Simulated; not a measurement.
# Timings for C2HFTe: ωB97X-V and MP2

C2HFTe has 5 atoms, and is taken here with a charge of +1 and with spin multiplicity 2. A run at the MP2/def2-TZVPP level (157 basis functions) needed 24 s, on 2 threads of an Arm Neoverse V1. Every run below took under a minute.

Neighbour distances: C–Te 2.02 Å, C–F 1.27 Å, C–C 1.20 Å, Te–H 1.66 Å. Single points, run with an electronic-structure code. Settings: core potential. Each run used 2 threads of an Arm Neoverse V1.

| Method | Basis | Energy (hartree) | Correlation energy (hartree) | Wall time | Notes |
| --- | --- | --- | --- | --- | --- |
| ωB97X-V | def2-TZVP (149 functions) | −444.24237 | – | 14 s | restricted open-shell |
| MP2 | def2-TZVPP (157 functions) | −443.50825 | −0.96816 | 24 s | 7 frozen orbitals; unrestricted; scalar-relativistic; also forces |

No cost ratio is given, since the runs differ in settings.

The MP2/def2-TZVPP run was launched with `dft run in.yaml --threads 2 --pin off --events-out ev --progress --plain --max-ram 4352MiB`.

Times are wall-clock times, each measured once on a shared host, where other jobs can slow it. The times of the program are those of a development build of December 2026. Unless noted, its times include a search for a lower state from other starts. Results belong to these settings; their convergence is not shown here.
